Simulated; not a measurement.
# In2H2Cl2F2: results and run times by method

In2H2Cl2F2 (SMILES [Cl][InH-]1[F+][InH-]([Cl])[F+]1) has 8 atoms, and is taken here as neutral and with spin multiplicity 1. A geometry optimisation at the PBE0-D4/def2-TZVP level (248 basis functions) took 50 s, on 4 threads of an Arm Neoverse V1. Every run below took under a minute.

Neighbour distances: In–Cl 2.26 Å, In–F 2.24 to 2.25 Å, In–H 1.67 Å. Single points, run with an electronic-structure code. Hardware for each run: 2 threads of an Arm Neoverse V1.

| Method | Basis | Energy (hartree) | HOMO–LUMO gap (eV) | Wall time | Notes |
| --- | --- | --- | --- | --- | --- |
| r²SCAN-D4 | def2-SVP (126 functions) | −1501.29964 | 5.80 | 3.6 s | no search from other starts; core potential |
| HF | STO-3G (84 functions) | −12472.43922 | – | 1.7 s |  |

No ratio is drawn from the two times, since the runs differ in settings.

Neighbour distances at the start: In–Cl 2.26 Å, In–F 2.24 to 2.25 Å, In–H 1.67 Å. Geometry optimisation, computed with an electronic-structure code. Settings: def2-TZVP (248 functions); core potential. PBE0-D4 took 50 s on 4 threads of an Arm Neoverse V1. Result: energy −1501.40276 hartree, dipole 0.01 D.

The PBE0-D4/def2-TZVP run was launched with `dft run in.yaml --threads 4 --pin off --events-out ev --progress --plain --max-ram 11315MiB`.

Each time is the wall time of a single run on a shared host, where other jobs can slow it. The times of the program are those of a development build of December 2026. Unless noted, its times include a search for a lower state from other starts. Results belong to these settings; their convergence is not shown here.
